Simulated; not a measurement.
# NO2 at 11 levels of theory: results, times and hardware

NO2 has 3 atoms, and is taken here with a charge of +1 and with spin multiplicity 5, which need not be its ground state. A run at the CCSD(T)/def2-QZVPP level (171 basis functions) took 22 s, on 4 threads of an Arm Neoverse V1. Every run below took under a minute.

Neighbour distances: N–O 1.28 Å. Single points, run with an electronic-structure code.

| Method | Basis | Energy (hartree) | Correlation energy (hartree) | Wall time | Hardware | Notes |
| --- | --- | --- | --- | --- | --- | --- |
| PBE | cc-pVDZ (42 functions) | −204.30786 | – | 0.60 s | 1 thread, Intel Xeon at 2.6 GHz | unrestricted |
| r²SCAN | cc-pVDZ (42 functions) | −204.41357 | – | 1.8 s | 1 thread, Intel Xeon at 2.6 GHz | unrestricted; also forces |
| HF | cc-pVDZ (42 functions) | −203.55183 | – | 0.57 s | 1 thread, Intel Xeon at 2.6 GHz | unrestricted |
| B3LYP | cc-pVDZ (42 functions) | −204.49696 | – | 0.94 s | 1 thread, Intel Xeon at 2.6 GHz | unrestricted |
| CAM-B3LYP | cc-pVDZ (42 functions) | −204.42429 | – | 1.3 s | 1 thread, Intel Xeon at 2.6 GHz | unrestricted |
| r²SCANh | cc-pVDZ (42 functions) | −204.39597 | – | 1.8 s | 1 thread, Intel Xeon at 2.6 GHz | unrestricted |
| B2PLYP | cc-pVDZ (42 functions) | −204.33143 | – | 2.2 s | 1 thread, Intel Xeon at 2.6 GHz | 3 frozen orbitals; unrestricted |
| MP2 | cc-pVDZ (42 functions) | −203.97549 | −0.45593 | 1.7 s | 1 thread, Intel Xeon at 2.6 GHz | 3 frozen orbitals; restricted open-shell; also forces |
| RPA@PBE | cc-pVDZ (42 functions) | −204.21339 | −0.71399 | 0.88 s | 1 thread, Intel Xeon at 2.6 GHz | 3 frozen orbitals; unrestricted |
| CCSD(T) | cc-pVDZ (42 functions) | −204.02077 | −0.46895 | 7.5 s | 1 thread, Intel Xeon at 2.6 GHz | 3 frozen orbitals; unrestricted; also forces |
| CCSD(T) | def2-TZVPP (93 functions) | −204.20422 | −0.58149 | 8.5 s | 1 × NVIDIA H100 + 2 threads, AMD EPYC 7R13 (Zen 3) | 3 frozen orbitals; unrestricted |
| CCSD(T) | def2-QZVPP (171 functions) | −204.25360 | −0.62130 | 22 s | 4 threads, Arm Neoverse V1 | 3 frozen orbitals; unrestricted |
| CCSDT(Q) | cc-pVDZ (42 functions) | −204.02513 | −0.47330 | 48 s | 1 thread, Intel Xeon at 2.6 GHz | 3 frozen orbitals; unrestricted |

No ratio to PBE/cc-pVDZ is drawn for the higher levels, because of different hardware or settings or searches for a lower state. CCSDT(Q)/cc-pVDZ lies 4.36 millihartree below CCSD(T)/cc-pVDZ.

The CCSD(T)/def2-QZVPP run was launched with `dft run in.yaml --threads 4 --pin off --events-out ev --progress --plain --max-ram 9574MiB`.

Each time is the wall time of a single run on a shared host, where other jobs can slow it. Other jobs may have used the GPU too. The program was a development build of December 2026, and later builds may differ in speed. Unless noted, its times include a search for a lower state from other starts. The results hold for the settings shown, and need not be converged.
